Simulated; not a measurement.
# CH4O2S: results and run times by method

CH4O2S (SMILES C[SH](=O)=O) has 8 atoms, and is taken here as neutral and with spin multiplicity 1. A run at the r²SCAN-D4/def2-SVP level (80 basis functions) finished in 1.3 s, on 2 threads of an Arm Neoverse V1. Every run below took under ten seconds.

Neighbour distances: S–O 1.43 Å, C–S 1.80 Å, S–H 1.40 Å, C–H 1.08 Å. Single points, run with an electronic-structure code. Each run used 2 threads of an Arm Neoverse V1.
- r²SCAN-D4 (def2-SVP, 80 functions; no search from other starts): 1.3 s; energy −588.67057 hartree
- HF (STO-3G, 28 functions): 0.10 s; energy −580.16251 hartree

No ratio is drawn from the two times, since the runs differ in settings.

The r²SCAN-D4/def2-SVP run was launched with `dft run input.yaml --threads 2 --pin off --max-ram 4350MiB --events-out events.jsonl --progress --plain --runs-dir runs`.

Times are wall-clock times, each measured once on a host shared with other jobs, which makes it rough. The program was a development build of December 2026, and later builds may differ in speed. Unless noted, its times include a search for a lower state from other starts. Results belong to these settings; their convergence is not shown here.
